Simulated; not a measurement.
# Ta8O21 at 3 levels of theory: results, times and hardware

The system is a supercell of composition Ta8O21 with a charge of +1 per cell. A run at the HSE06 level (29 atoms, 1×1×1 shifted k mesh) took 65 s, on one NVIDIA H100 GPU and 2 threads of an AMD EPYC 7R13 (Zen 3), building on an earlier run. Every run below took under five minutes.

Cell: 29 atoms, edges of 12.505, 6.727 and 13.272 Å, angles of 68.6°, 30.1° and 81.3°, 16.82 Å³ per atom. Single points with forces, computed with an electronic-structure code. Settings: a 1×1×1 shifted k mesh; spin-polarised; total moment held. Hardware for each run: one NVIDIA H100 GPU and 2 threads of an AMD EPYC 7R13 (Zen 3).
- PBEsol (plane waves to 550 eV with PAW (an earlier set)): 8.4 s; gap 0.56 eV, largest force 0.014 eV/Å, net moment 1.00 μB
- r²SCAN (plane waves to 500 eV with PAW (an earlier set)): 24 s; gap 1.13 eV, largest force 0.183 eV/Å, net moment 1.00 μB
- HSE06 (plane waves to 420 eV with PAW (an earlier set); started from an earlier run; also populations, field gradients and analysis of states): 65 s; gap 2.63 eV, largest force 0.984 eV/Å, net moment 1.00 μB

No ratio to PBEsol is drawn for r²SCAN or HSE06, since the runs differ in settings.

Times are wall-clock times, each measured once on a host shared with other jobs, which makes it rough. Other jobs may have used the GPU too. The times of the program are those of a development build of December 2026. With spin, its times can include a search for a lower state. Gaps lie between the cell's highest filled and lowest empty level on the k mesh. The 1×1×1 mesh is coarse, and a denser one would cost more. The results hold for the settings shown, and need not be converged.
